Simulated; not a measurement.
# What B97M-V and BHLYP cost for C4H6F2O

C4H6F2O has 13 atoms, and is taken here with a charge of +1 and with spin multiplicity 2. A run at the BHLYP/cc-pVTZ level (294 basis functions) finished in 16 s, on 4 threads of an AMD EPYC 9R45 (Zen 5). Every run below took under a minute.

Neighbour distances: C–F 1.38 to 1.39 Å, C–O 1.37 to 1.43 Å, C–C 1.51 to 1.53 Å, C–H 1.09 Å. Single point with forces, run with an electronic-structure code. Settings: pcseg-2 (294 functions); unrestricted. B97M-V took 45 s on 4 threads of an AMD EPYC 9R45 (Zen 5). Result: energy −430.61809 hartree.

Another geometry was used too. Neighbour distances: C–F 1.21 to 1.33 Å, C–O 1.50 to 1.52 Å, C–C 1.26 to 1.63 Å, C–H 0.94 to 1.25 Å. The geometry need not be a minimum. Single point, run with an electronic-structure code. Settings: cc-pVTZ (294 functions); unrestricted. BHLYP took 16 s on 4 threads of an AMD EPYC 9R45 (Zen 5). Result: energy −430.36008 hartree.

The BHLYP/cc-pVTZ run was launched with `dft run in.yaml --threads 4 --pin off --events-out ev --progress --plain --max-ram 11315MiB`.

Times are wall-clock times, each measured once on a shared host, where other jobs can slow it. The times of the program are those of a development build of December 2026. Unless noted, its times include a search for a lower state from other starts. Results belong to these settings; their convergence is not shown here.
